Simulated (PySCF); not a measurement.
How long does PBE0 take for C3H8N2SeSi?

C3H8N2SeSi (SMILES CC#C[Si](N)(N)[SeH]) has 15 atoms, and is taken here as neutral and with spin multiplicity 1. An NMR calculation at the PBE0/pcSseg-1 level (190 basis functions) finished in 25 s in PySCF, on 1 thread of an Arm Neoverse V2. Every run below took under a minute.

Neighbour distances include: Si–Se 2.34 Å, Si–N 1.72 Å, Si–C 1.85 Å, C–C 1.20 to 1.44 Å. NMR calculations with field gradients, computed with PySCF 2.14.0 (with in-house routines). Settings: density fitting. Hardware for each run: 1 thread of an Arm Neoverse V2.

Method    Basis                         Mean C shielding (ppm)  Mean H shielding (ppm)  HOMO–LUMO gap (eV)  Wall time
PBE0      pcSseg-1 (190 functions)      118.9                   30.47                   6.58                25 s
mPW1PW91  ANO-RCC-VDZP (155 functions)  127.0                   30.59                   6.40                41 s

No cost ratio is given, since the runs differ in settings.

Each time is the wall time of a single run on a shared host, where other jobs can slow it. The results hold for the settings shown, and need not be converged.
